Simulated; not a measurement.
# What HF and r²SCAN cost for C2H3FGeLi2

C2H3FGeLi2 has 9 atoms, and is taken here as neutral and with spin multiplicity 1. A run at the r²SCAN-D4/def2-SVP level (107 basis functions) took 2.4 s, on 2 threads of an Intel Xeon at 2.7 GHz. Every run below took under ten seconds.

Neighbour distances include: Ge–C 1.84 Å, Li–Ge 2.67 to 2.80 Å, C–C 1.32 Å, Li–F 1.65 Å. Single points, computed with an electronic-structure code. Hardware for each run: 2 threads of an Intel Xeon at 2.7 GHz.

| Method | Basis | Energy (hartree) | Wall time | Notes |
| --- | --- | --- | --- | --- |
| r²SCAN-D4 | def2-SVP (107 functions) | −2269.36174 | 2.4 s | no search from other starts |
| HF | STO-3G (46 functions) | −2240.94838 | 0.43 s |  |

No cost ratio is given, since the runs differ in settings.

The r²SCAN-D4/def2-SVP run was launched with `dft run input.yaml --threads 2 --pin off --max-ram 4350MiB --events-out events.jsonl --progress --plain --runs-dir runs`.

Each time is the wall time of a single run on a shared host, where other jobs can slow it. The times of the program are those of a development build of December 2026. Unless noted, its times include a search for a lower state from other starts. Results belong to these settings; their convergence is not shown here.
